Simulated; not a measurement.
Timings for Mg31S33: PBEsol and HSE06

The system is a supercell of composition Mg31S33 with a charge of −1 per cell. A run at the HSE06 level (64 atoms, 1×1×1 shifted k mesh) needed 25 s, on one NVIDIA GB200 GPU and 8 threads of an Arm Neoverse V2. Every run below took under a minute.

Cell: 64 atoms, edges of 10.364 Å, angles of 90°, 17.39 Å³ per atom. Single point with forces, populations and analysis of states, computed with an electronic-structure code. Settings: plane waves to 420 eV with PAW; a 1×1×1 shifted k mesh; spin-polarised; symmetry off. HSE06 took 25 s on one NVIDIA GB200 GPU and 8 threads of an Arm Neoverse V2. Result: largest force 0.127 eV/Å.

At one k point in this cell, the results of HSE06 may be off.

Starting cell: 64 atoms, edges of 10.364 Å, angles of 90°, 17.39 Å³ per atom. Its atoms' positions may differ from those above. Relaxation of the atoms, run with an electronic-structure code. Further output: populations. Settings: plane waves to 420 eV with PAW; a 1×1×1 shifted k mesh; spin-polarised; symmetry off. PBEsol took 4.1 s on one NVIDIA GB200 GPU and 8 threads of an Arm Neoverse V2. Result: gap 0.76 eV, net moment 3.00 μB.

The HSE06 run was launched with:
    dft run in.yaml --threads 8 --pin off --max-ram 118750MiB --runs-dir r --events-out ev --progress --plain --backend cuda --devices 0, --max-vram 170GiB

Times are wall-clock times, each measured once on a shared host, where other jobs can slow it. Other jobs may have used the GPU too. The program was a development build of December 2026, and later builds may differ in speed. With spin, its times can include a search for a lower state. Gaps lie between the cell's highest filled and lowest empty level on the k mesh. The results hold for the settings shown, and need not be converged.
